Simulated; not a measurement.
# Timings for C3H6Na2O: PBE, PBE0 and more

C3H6Na2O has 12 atoms, and is taken here with a charge of +1 and with spin multiplicity 2. A run at the PBE0-D4/def2-SVP level (116 basis functions) finished in 6.0 s, on 4 threads of an Arm Neoverse N1. Every run below took under a minute.

Neighbour distances include: Na–Na 3.82 Å, Na–O 2.16 Å, C–O 1.22 Å, C–C 1.49 Å. Single points, computed with an electronic-structure code. Settings: unrestricted. Each one ran with 4 threads of an Arm Neoverse N1.

| Method | Basis | Energy (hartree) | Wall time | Notes |
| --- | --- | --- | --- | --- |
| LDA | def2-TZVPP | −514.31733 | 5.1 s |  |
| PBE-D4 | def2-TZVPP | −517.20022 | 9.9 s |  |
| r²SCAN-D4 | def2-TZVPP | −517.50066 | 23 s |  |
| B3LYP-D4 | def2-TZVPP | −517.71466 | 15 s |  |
| PBE0-D4 | def2-SVP (116 functions) | −516.91489 | 6.0 s |  |
| ωB97M-V | def2-TZVPP | −517.54205 | 45 s |  |
| B2PLYP | def2-TZVPP | −517.37163 | 34 s | 6 frozen orbitals |

No ratio to PBE-D4/def2-TZVPP is drawn for the higher levels, because of different settings or searches for a lower state.

The PBE0-D4/def2-SVP run was launched with `dft run input.yaml --threads 4 --pin off --max-ram 10240MiB --backend cpu --events-out ev --progress --plain --runs-dir out`.

Times are wall-clock times, each measured once on a shared host, where other jobs can slow it. The times of the program are those of a development build of December 2026. Unless noted, its times include a search for a lower state from other starts. The results hold for the settings shown, and need not be converged.
